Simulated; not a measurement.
# Mn2O5 at 9 levels of theory: results, times and hardware

Mn2O5 has 7 atoms, and is taken here with a charge of −1 and with spin multiplicity 2. A run at the RPA@PBE/def2-TZVPD level (296 basis functions) needed 24 s, on 4 threads of an Arm Neoverse V2, building on an earlier run. Every run below took under five minutes.

Neighbour distances: Mn–Mn 2.32 Å, Mn–O 1.59 to 1.78 Å. Single points, run with an electronic-structure code. Settings: unrestricted; no search from other starts. Each run used 4 threads of an Arm Neoverse V2.

| Method | Basis | Energy (hartree) | Correlation energy (hartree) | Wall time | Notes |
| --- | --- | --- | --- | --- | --- |
| BLYP-D4 | def2-TZVPD (296 functions) | −2678.66559 | – | 22 s | started from an earlier run |
| PBE-D4 | def2-TZVPD (296 functions) | −2677.73574 | – | 14 s | started from an earlier run; also forces |
| B97M-V | def2-TZVPD (296 functions) | −2677.79458 | – | 1.8 min | started from an earlier run |
| r²SCAN-D4 | def2-TZVPD (296 functions) | −2678.28047 | – | 1.9 min | started from an earlier run |
| HF | STO-3G (61 functions) | −2644.33502 | – | 2.0 s |  |
| HSE06-D4 | def2-TZVPD (296 functions) | −2677.50475 | – | 86 s | started from an earlier run |
| PBE0-D4 | def2-TZVPD (296 functions) | −2677.53383 | – | 1.8 min | started from an earlier run |
| MP2 | def2-TZVPD (296 functions) | −2675.85082 | −2.00771 | 81 s | 15 frozen orbitals; started from an earlier run |
| RPA@PBE | def2-TZVPD (296 functions) | −2677.01989 | −3.85223 | 24 s | 15 frozen orbitals; started from an earlier run |

No ratio to PBE-D4/def2-TZVPD is drawn for the higher levels, since the runs differ in settings. ⟨S²⟩ of the unrestricted determinant reaches 5.93, against 0.75 for a pure spin state.

The RPA@PBE/def2-TZVPD run was launched with `dft run in.yaml --threads 4 --pin off --events-out ev --progress --plain --max-ram 4787MiB`.

Times are wall-clock times, each measured once on a host shared with other jobs, which makes it rough. The program was a development build of December 2026, and later builds may differ in speed. Results belong to these settings; their convergence is not shown here.
